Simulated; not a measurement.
NaBeH at 17 levels of theory: results, times and hardware

NaBeH has 3 atoms, and is taken here as neutral and with spin multiplicity 1. A run at the full CI/cc-pVTZ level (78 basis functions) took 18 s, on 1 thread of an Arm Neoverse V1. Every run below took under a minute.

Neighbour distances: Na–Be 2.68 Å, Be–H 1.37 Å. The geometry need not be a minimum. Single points, run with an electronic-structure code.

Method          Basis                       Energy (hartree)  Correlation energy (hartree)  HOMO–LUMO gap (eV)  Dipole (D)  Wall time  Hardware                         Notes
BLYP            cc-pVTZ (78 functions)      −177.58356        –                             –                   –           1.4 s      1 thread, Arm Neoverse V1
PBE             cc-pVTZ (78 functions)      −177.43505        –                             2.15                –           1.3 s      1 thread, Arm Neoverse V1
r²SCAN          cc-pVTZ (78 functions)      −177.53991        –                             –                   5.36        2.8 s      1 thread, Arm Neoverse V1        also forces
HF              cc-pVTZ (78 functions)      −177.02912        –                             –                   –           1.2 s      1 thread, Arm Neoverse V1        unrestricted
B3LYP           cc-pVTZ (78 functions)      −177.61510        –                             –                   –           1.4 s      1 thread, Arm Neoverse V1
r²SCANh         cc-pVTZ (78 functions)      −177.53749        –                             –                   –           2.3 s      1 thread, Arm Neoverse V1
ωB97M-V         cc-pVTZ (78 functions)      −177.55785        –                             5.91                5.51        6.5 s      1 thread, Arm Neoverse V1        also forces
B2PLYP          cc-pVTZ (78 functions)      −177.44976        –                             –                   –           2.0 s      1 thread, Arm Neoverse V1        6 frozen orbitals
MP2             def2-mTZVP (28 functions)   −177.13558        −0.11896                      –                   –           0.24 s     1 thread, Intel Xeon at 2.6 GHz  no frozen orbitals; also forces
RPA@PBE         cc-pVTZ (78 functions)      −177.16821        −0.14841                      –                   –           1.9 s      1 thread, Arm Neoverse V1        6 frozen orbitals
SC-NEVPT2(4,9)  6-31G* (36 functions)       −177.06645        –                             –                   –           1.1 s      1 thread, Intel Xeon at 2.6 GHz  frozen core; no search from other starts
CCSD(T)         cc-pVTZ (78 functions)      −177.13279        −0.10366                      –                   –           9.5 s      1 thread, Arm Neoverse V1        1 frozen orbital; also forces
CCSD(T)         def2-QZVPP (124 functions)  −177.11130        −0.08024                      –                   –           2.8 s      1 thread, Arm Neoverse V2        6 frozen orbitals
BCCD(T)         cc-pVTZ (78 functions)      −177.10853        −0.07939                      –                   –           1.3 s      1 thread, Arm Neoverse V1        6 frozen orbitals
CCSDT           pcseg-2 (48 functions)      −177.08737        −0.07116                      –                   –           0.69 s     1 thread, Arm Neoverse V1        6 frozen orbitals; density fitting
CCSDT(Q)        cc-pVTZ (78 functions)      −177.10891        −0.07977                      –                   –           12 s       1 thread, Arm Neoverse V1        6 frozen orbitals
CCSDTQ          STO-3G (15 functions)       −174.83874        −0.03814                      –                   –           0.48 s     1 thread, Intel Xeon at 2.6 GHz  6 frozen orbitals; also forces
full CI         cc-pVTZ (78 functions)      −177.10892        –                             –                   –           18 s       1 thread, Arm Neoverse V1        6 frozen orbitals

With matching settings and hardware, BCCD(T)/cc-pVTZ took about as long as PBE/cc-pVTZ, CCSDT(Q)/cc-pVTZ about 9.5 times as long and full CI/cc-pVTZ about 14 times as long. No ratio to PBE/cc-pVTZ is drawn for some of the others, since the runs differ in hardware or settings.

The full CI/cc-pVTZ run was launched with:
    dft run in.yaml --threads 1 --pin off --events-out ev --progress --plain --max-ram 2393MiB

Each time is the wall time of a single run on a host shared with other jobs, which makes it rough. The times of the program are those of a development build of December 2026. Unless noted, its times include a search for a lower state from other starts. The results hold for the settings shown, and need not be converged.
